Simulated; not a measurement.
# C5H5NO2: results and run times by method

C5H5NO2 (SMILES Cc1nc(C=O)co1) has 13 atoms, and is taken here as neutral and with spin multiplicity 1. A run at the CCSD(T)/def2-SVP level (137 basis functions) finished in 81 s, on 2 threads of an Intel Xeon at 2.5 GHz (Skylake/Cascade Lake).

Neighbour distances: C–O 1.21 to 1.36 Å, C–N 1.29 to 1.38 Å, C–C 1.37 to 1.48 Å, C–H 1.09 to 1.12 Å. Single points, computed with an electronic-structure code. Hardware for each run: 2 threads of an Intel Xeon at 2.5 GHz (Skylake/Cascade Lake).
- MP2 (def2-TZVPP, 318 functions; 8 frozen orbitals): 33 s; energy −398.00514 hartree, correlation energy −1.44345 hartree
- CCSD(T) (def2-SVP, 137 functions; 8 frozen orbitals): 81 s; energy −397.35732 hartree, correlation energy −1.25366 hartree

No ratio is drawn from the two times, since the runs differ in settings.

Another geometry was used too. Neighbour distances: C–O 1.20 to 1.36 Å, C–N 1.29 to 1.38 Å, C–C 1.37 to 1.48 Å, C–H 1.07 to 1.10 Å. Single point, computed with an electronic-structure code. Settings: def2-SVP (137 functions); no search from other starts. r²SCAN-D4 took 3.9 s on 2 threads of an Intel Xeon at 2.5 GHz (Skylake/Cascade Lake). Result: energy −398.21170 hartree, HOMO–LUMO gap 3.66 eV.

The CCSD(T)/def2-SVP run was launched with `dft run input.yaml --threads 2 --pin off --max-ram 5220MiB --events-out events.jsonl --progress --plain --runs-dir runs`.

Times are wall-clock times, each measured once on a shared host, where other jobs can slow it. The program was a development build of December 2026, and later builds may differ in speed. Unless noted, its times include a search for a lower state from other starts. Results belong to these settings; their convergence is not shown here.
